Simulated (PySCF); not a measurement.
# How long does TPSSh take for C6H3Bi?

C6H3Bi has 10 atoms, and is taken here with a charge of +2 and with spin multiplicity 1. A run at the TPSSh level (125 basis functions) finished in 13 s in PySCF, on 2 threads of an Arm Neoverse V1, building on an earlier run. Every run below took under a minute.

Neighbour distances: C–Bi 2.07 Å, C–C 1.24 Å, C–H 1.10 Å. Single points with forces, computed with PySCF 2.14.0. Settings: Bi def2-SVP with ECP60, C def2-SVP, H def2-SVP (125 functions); density fitting; started from an earlier run. Each run used 2 threads of an Arm Neoverse V1.

| Method | Energy (hartree) | HOMO–LUMO gap (eV) | Wall time |
| --- | --- | --- | --- |
| PBE | −443.54292 | 2.12 | 7.4 s |
| r²SCAN | −443.74844 | 2.39 | 13 s |
| TPSSh | −443.76100 | 2.91 | 13 s |
| ωB97X | −443.75590 | 7.87 | 11 s |

No ratio to PBE is drawn for r²SCAN, TPSSh or ωB97X, because of a start from an earlier run.

The TPSSh run was launched with `OMP_NUM_THREADS=2 python run.py`.

Times are wall-clock times, each measured once on a host shared with other jobs, which makes it rough. Results belong to these settings; their convergence is not shown here.
